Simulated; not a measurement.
# What PBE and CCSD(T) cost for CH3AlSi

CH3AlSi has 6 atoms, and is taken here as neutral and with spin multiplicity 1. A run at the CCSD(T)/def2-TZVPP level (157 basis functions) needed 11 s, on 2 threads of an Intel Xeon Platinum 8488C (Sapphire Rapids).

Neighbour distances: Al–Si 2.39 Å, Al–C 1.82 Å, Si–H 1.54 Å, C–H 1.09 Å. Single points, computed with an electronic-structure code. Settings: def2-TZVPP (157 functions). Each run used 2 threads of an Intel Xeon Platinum 8488C (Sapphire Rapids).

| Method | Energy (hartree) | Correlation energy (hartree) | HOMO–LUMO gap (eV) | Wall time | Notes |
| --- | --- | --- | --- | --- | --- |
| PBE-D4 | −571.40011 | – | – | 1.2 s |  |
| r²SCAN-D4 | −571.64696 | – | – | 2.3 s |  |
| B3LYP-D4 | −571.78200 | – | – | 1.4 s |  |
| PBE0-D4 | −571.44024 | – | 2.08 | 1.4 s |  |
| ωB97M-V | −571.65752 | – | – | 4.2 s |  |
| CCSD(T) | −570.75259 | −0.41215 | – | 11 s | 11 frozen orbitals |

With matching settings and hardware, r²SCAN-D4 took about 1.8 times as long as PBE-D4, ωB97M-V about 3.3 times and CCSD(T) about 8.4 times.

The CCSD(T) run was launched with `dft run in.yaml --threads 2 --pin off --events-out ev --progress --plain --max-ram 4352MiB`.

Times are wall-clock times, each measured once on a host shared with other jobs, which makes it rough. The times of the program are those of a development build of December 2026. Unless noted, its times include a search for a lower state from other starts. Results belong to these settings; their convergence is not shown here.
